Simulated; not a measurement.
# How long does CCSDT(Q) take for CrCl?

CrCl has 2 atoms, and is taken here with a charge of +1 and with spin multiplicity 5, which need not be its ground state. A run at the CCSDT(Q)/def2-SVP level (49 basis functions) took 37 s, on 1 thread of an Arm Neoverse V2.

Neighbour distances: Cr–Cl 2.20 Å. Single points, run with an electronic-structure code. Settings: def2-SVP (49 functions); unrestricted. Each one ran with 1 thread of an Arm Neoverse V2.

| Method | Energy (hartree) | Correlation energy (hartree) | Wall time | Notes |
| --- | --- | --- | --- | --- |
| BLYP | −1504.14332 | – | 18 s |  |
| PBE | −1503.68365 | – | 13 s |  |
| r²SCAN | −1504.06147 | – | 23 s |  |
| HF | −1502.33571 | – | 1.7 s |  |
| B3LYP | −1504.14070 | – | 5.5 s |  |
| PBE0 | −1503.74871 | – | 4.0 s |  |
| ωB97M-V | −1504.02268 | – | 19 s |  |
| B2PLYP | −1503.68510 | – | 7.0 s | 14 frozen orbitals |
| RPA@PBE | −1502.64688 | −0.37738 | 19 s | 14 frozen orbitals |
| CCSD(T) | −1502.54170 | −0.20599 | 16 s | 14 frozen orbitals |
| CCSDT(Q) | −1502.54403 | −0.20831 | 37 s | 14 frozen orbitals |

No ratio to PBE is drawn for the higher levels, because of searches for a lower state. CCSDT(Q) lies 2.33 millihartree below CCSD(T).

The CCSDT(Q) run was launched with `dft run in.yaml --threads 1 --pin off --events-out ev --progress --plain --max-ram 2393MiB`.

Times are wall-clock times, each measured once on a host shared with other jobs, which makes it rough. The program was a development build of December 2026, and later builds may differ in speed. Unless noted, its times include a search for a lower state from other starts. The results hold for the settings shown, and need not be converged.
